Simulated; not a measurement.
# C2H10AlB: results and run times by method

C2H10AlB has 14 atoms, and is taken here with a charge of +1 and with spin multiplicity 2. A run at the PBE0-D4/def2-TZVP level (190 basis functions) took 3.9 s, on 4 threads of an Arm Neoverse V2, building on an earlier run.

Neighbour distances include: Al–C 1.95 Å, Al–B 2.19 Å, Al–H 1.77 Å, C–H 1.10 Å. Single points, run with an electronic-structure code. Settings: def2-TZVP (190 functions); unrestricted; no search from other starts; started from an earlier run. Each one ran with 4 threads of an Arm Neoverse V2.
- PBE-D4: 2.4 s; energy −348.91011 hartree
- r²SCAN-D4: 6.0 s; energy −349.11291 hartree
- PBE0-D4: 3.9 s; energy −348.94938 hartree

No ratio to PBE-D4 is drawn for r²SCAN-D4 or PBE0-D4, because of a start from an earlier run.

The PBE0-D4 run was launched with `dft run in.yaml --threads 4 --pin off --events-out ev --progress --plain --max-ram 3916MiB`.

Times are wall-clock times, each measured once on a host shared with other jobs, which makes it rough. The program was a development build of December 2026, and later builds may differ in speed. Results belong to these settings; their convergence is not shown here.
